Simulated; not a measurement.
# How long does HSE06 take for In16SO23?

The system is a supercell of composition In16SO23. A run at the HSE06 level (40 atoms, 1×1×1 shifted k mesh) took 98 s, on 8 threads of an Arm Neoverse N1, building on an earlier run. Every run below took under five minutes.

Cell: 40 atoms, edges of 8.910 Å, angles of 109.5°, 13.61 Å³ per atom. Single points with forces, computed with an electronic-structure code. Settings: a 1×1×1 shifted k mesh; no spin polarisation. Each run used 8 threads of an Arm Neoverse N1.
- PBE (plane waves to 550 eV with PAW (an earlier set)): 12 s; gap 3.34 eV, largest force 0.006 eV/Å
- r²SCAN (plane waves to 500 eV with PAW (an earlier set)): 14 s; gap 3.80 eV, largest force 0.161 eV/Å
- HSE06 (plane waves to 420 eV with PAW (an earlier set); started from an earlier run; also populations and analysis of states): 98 s; gap 4.68 eV, largest force 0.269 eV/Å

No ratio to PBE is drawn for r²SCAN or HSE06, since the runs differ in settings.

The HSE06 run was launched with `dft run input.yaml --threads 8 --pin off --max-ram 19783MiB --backend cpu --events-out ev --progress --plain --runs-dir out`.

Times are wall-clock times, each measured once on a host shared with other jobs, which makes it rough. The times of the program are those of a development build of December 2026. Gaps lie between the cell's highest filled and lowest empty level on the k mesh. The 1×1×1 mesh is coarse, and a denser one would cost more. The results hold for the settings shown, and need not be converged.
